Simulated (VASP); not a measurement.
# How long does r²SCAN take for Be3Sc?

The system is a crystal of composition Be3Sc. A relaxation of cell and atoms at the r²SCAN level (4 atoms, 8×8×8 k mesh) needed 19 min in VASP, with 1 MPI rank on an Intel Xeon Platinum 8559C (Emerald Rapids).

Starting cell: 4 atoms, space group I4/mmm, edges of 4.437 Å, angles of 135.6°, 135.6° and 64.7°, 10.56 Å³ per atom. Relaxations of cell and atoms, run with VASP 6.6.1. Settings: plane waves to 600 eV with PAW (Be, Sc_sv); an 8×8×8 k mesh; no spin polarisation.

| Method | Relaxed volume (Å³/atom) | Gap (eV) | Wall time | Hardware |
| --- | --- | --- | --- | --- |
| PBE | 11.58 | none | 5.9 min | 1 MPI rank, AMD EPYC (Zen 5) |
| r²SCAN | 11.61 | none | 19 min | 1 MPI rank, Intel Xeon Platinum 8559C (Emerald Rapids) |

No cost ratio is given, since the runs differ in hardware and settings. The time of r²SCAN includes a first step with PBE, which took 25 s.

Each step of the r²SCAN run was launched with `mpirun -np 1 vasp_std > vasp.out`.

Each time is the wall time of a single run on a shared host, where other jobs can slow it. The results hold for the settings shown, and need not be converged.
